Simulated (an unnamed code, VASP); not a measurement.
# Timings for CuSn2Sb3: r²SCAN

The system is a crystal of composition CuSn2Sb3. A relaxation of cell and atoms at the r²SCAN level (6 atoms, 8×8×4 k mesh) took 83 min in VASP, with 4 MPI ranks on an Intel Xeon 6975P-C (Granite Rapids).

Starting cell: 6 atoms, space group P-4m2, edges of 4.127, 4.127 and 9.110 Å, angles of 90°, 25.86 Å³ per atom. Relaxation of cell and atoms, run with VASP 6.6.1. Settings: plane waves to 660 eV with PAW (Cu, Sb, Sn_d); an 8×8×4 k mesh; no spin polarisation. r²SCAN took 83 min with 4 MPI ranks on an Intel Xeon 6975P-C (Granite Rapids). Result: relaxed volume 26.05 Å³/atom, no gap.

The time of r²SCAN includes a first relaxation with PBE, which took 16 min.

Starting cell: 6 atoms, space group P-4m2, edges of 3.833, 3.833 and 10.044 Å, angles of 90°, 24.59 Å³ per atom. Relaxation of cell and atoms, run with the unnamed code. Settings: plane waves to 420 eV with PAW; a 10×10×4 k mesh; no spin polarisation; PBEsol. Result: relaxed volume 24.85 Å³/atom, no gap.

Each step of the r²SCAN run was launched with `mpirun -np 4 vasp_std > vasp.out`.

Times are wall-clock times, each measured once on a shared host, where other jobs can slow it. The unnamed code was a development build of December 2026. Results belong to these settings; their convergence is not shown here.
